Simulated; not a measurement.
# Timings for GeNH5Se: HF and r²SCAN

GeNH5Se (SMILES N[SeH]=[GeH2]) has 8 atoms, and is taken here as neutral and with spin multiplicity 1. A run at the r²SCAN-D4/def2-SVP level (103 basis functions) finished in 3.9 s, on 2 threads of an Intel Xeon at 2.5 GHz (Skylake/Cascade Lake).

Neighbour distances include: Ge–Se 2.47 Å, N–Se 1.83 Å, Se–H 1.47 Å, Ge–H 1.59 to 1.62 Å. Single points, computed with an electronic-structure code. Each one ran with 2 threads of an Intel Xeon at 2.5 GHz (Skylake/Cascade Lake).
- r²SCAN-D4 (def2-SVP, 103 functions; no search from other starts): 3.9 s; energy −4535.61462 hartree
- HF (STO-3G, 46 functions): 1.1 s; energy −4481.84039 hartree

No ratio is drawn from the two times, since the runs differ in settings.

The r²SCAN-D4/def2-SVP run was launched with `dft run input.yaml --threads 2 --pin off --max-ram 4350MiB --events-out events.jsonl --progress --plain --runs-dir runs`.

Each time is the wall time of a single run on a shared host, where other jobs can slow it. The program was a development build of December 2026, and later builds may differ in speed. Unless noted, its times include a search for a lower state from other starts. The results hold for the settings shown, and need not be converged.
